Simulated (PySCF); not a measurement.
# Timings for CH9Ge2NSi: KT2 and PBE0

CH9Ge2NSi (SMILES [H]N=[CH][GeH2][GeH2][SiH3]) has 14 atoms, and is taken here as neutral and with spin multiplicity 1. An NMR calculation at the PBE0/pcSseg-1 level (185 basis functions) finished in 36 s in PySCF, on 1 thread of an Arm Neoverse V2. Every run below took under a minute.

Neighbour distances include: Ge–Ge 2.41 Å, Ge–Si 2.35 Å, Ge–C 1.99 Å, C–N 1.25 Å. NMR calculations, computed with PySCF 2.14.0 (with in-house routines). Settings: density fitting. Each run used 1 thread of an Arm Neoverse V2.

| Method | Basis | Mean C shielding (ppm) | Mean H shielding (ppm) | HOMO–LUMO gap (eV) | Wall time | Notes |
| --- | --- | --- | --- | --- | --- | --- |
| KT2 | def2-TZVP (249 functions) | 20.1 | 26.48 | 3.83 | 49 s |  |
| PBE0 | pcSseg-1 (185 functions) | 2.7 | 26.36 | 5.94 | 36 s | also field gradients and fields on a grid |

No cost ratio is given, since the runs differ in settings.

Each time is the wall time of a single run on a host shared with other jobs, which makes it rough. The results hold for the settings shown, and need not be converged.
